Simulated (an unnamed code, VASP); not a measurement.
How long does r²SCAN take for Cu8S3O?

The system is a crystal of composition Cu8S3O. A relaxation of cell and atoms at the r²SCAN+U level (12 atoms, 6×6×6 k mesh) finished in 5.2 min in the unnamed code, on 2 threads of an Arm Neoverse V2.

Starting cell: 12 atoms, space group F-43m, edges of 6.746 Å, angles of 60°, 18.09 Å³ per atom. Relaxation of cell and atoms, run with the unnamed code. Settings: plane waves to 500 eV with PAW; a 6×6×6 k mesh; no spin polarisation. r²SCAN+U (U = 4 eV on Cu) took 5.2 min on 2 threads of an Arm Neoverse V2. Result: relaxed volume 18.23 Å³/atom, gap 2.12 eV.

Another cell: 12 atoms, space group F-43m, edges of 6.844 Å, angles of 60°, 18.89 Å³ per atom. Single point with forces and stress, run with VASP 6.6.1. Settings: plane waves to 600 eV with PAW (Cu, O, S); a 6×6×6 k mesh; no spin polarisation; PBE+U (U = 4 eV on Cu). Result: gap 1.53 eV, pressure −1.4 GPa, largest force 0.112 eV/Å.

The r²SCAN+U run was launched with:
    dft run input.yaml --threads 2 --pin off --max-ram 5120MiB --backend cpu --events-out ev --progress --plain --runs-dir out

Times are wall-clock times, each measured once on a shared host, where other jobs can slow it. The unnamed code was a development build of December 2026, and later builds may differ in speed. Gaps are read on the k mesh, which can miss the band edges. Results belong to these settings; their convergence is not shown here.
